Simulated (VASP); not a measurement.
# Timings for Ta2CN4: PBE and r²SCAN

The system is a crystal of composition Ta2CN4. A run at the r²SCAN level (14 atoms, 8×8×8 k mesh) finished in 15 min in VASP, with 1 MPI rank on an Intel Xeon.

Cell: 14 atoms, space group Fd-3m, edges of 5.719 Å, angles of 60°, 9.45 Å³ per atom. Single points with forces and stress, computed with VASP 6.6.1. Settings: an 8×8×8 k mesh; no spin polarisation. Each run used 1 MPI rank on an Intel Xeon.
- PBE (plane waves to 600 eV with PAW (C, N, Ta_pv)): 5.0 min; no gap, pressure 0.4 GPa, largest force 0.027 eV/Å
- r²SCAN (plane waves to 660 eV with PAW (C, N, Ta_pv); also fields on a grid): 15 min; no gap, pressure −3.7 GPa, largest force 0.228 eV/Å

No cost ratio is given, since the runs differ in settings. The time of r²SCAN includes a first step with PBE, which took 4.6 min.

Each step of the r²SCAN run was launched with `mpirun -np 1 vasp_std > vasp.out`.

Each time is the wall time of a single run on a shared host, where other jobs can slow it. Results belong to these settings; their convergence is not shown here.
